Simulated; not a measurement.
# What PBE and r²SCAN cost for Hf31CO64

The system is a supercell of composition Hf31CO64 with a charge of +1 per cell. A run at the r²SCAN level (96 atoms, 1×1×1 k mesh) took 11 s, on one NVIDIA H100 GPU and 4 threads of an AMD EPYC 7R13 (Zen 3). Every run below took under a minute.

Cell: 96 atoms, edges of 10.589, 11.438 and 10.203 Å, angles of 90°, 90° and 62.4°, 11.41 Å³ per atom. Single points with forces, run with an electronic-structure code. Settings: spin-polarised; total moment held. Hardware for each run: one NVIDIA H100 GPU and 4 threads of an AMD EPYC 7R13 (Zen 3).

| Method | Basis | k mesh | Gap (eV) | Largest force (eV/Å) | Net moment (μB) | Wall time | Notes |
| --- | --- | --- | --- | --- | --- | --- | --- |
| PBE | PAW (an earlier set), 420 eV | 2×2×2 shifted | 0.09 | 0.159 | 1.00 | 43 s | started from an earlier run; also populations, field gradients and analysis of states |
| r²SCAN | PAW (an earlier set), 500 eV | 1×1×1 | 0.13 | 0.520 | 1.00 | 11 s |  |

No ratio is drawn from the two times, since the runs differ in settings.

Times are wall-clock times, each measured once on a shared host, where other jobs can slow it. Other jobs may have used the GPU too. The program was a development build of December 2026, and later builds may differ in speed. With spin, its times can include a search for a lower state. Gaps lie between the cell's highest filled and lowest empty level on the k mesh. Results belong to these settings; their convergence is not shown here.
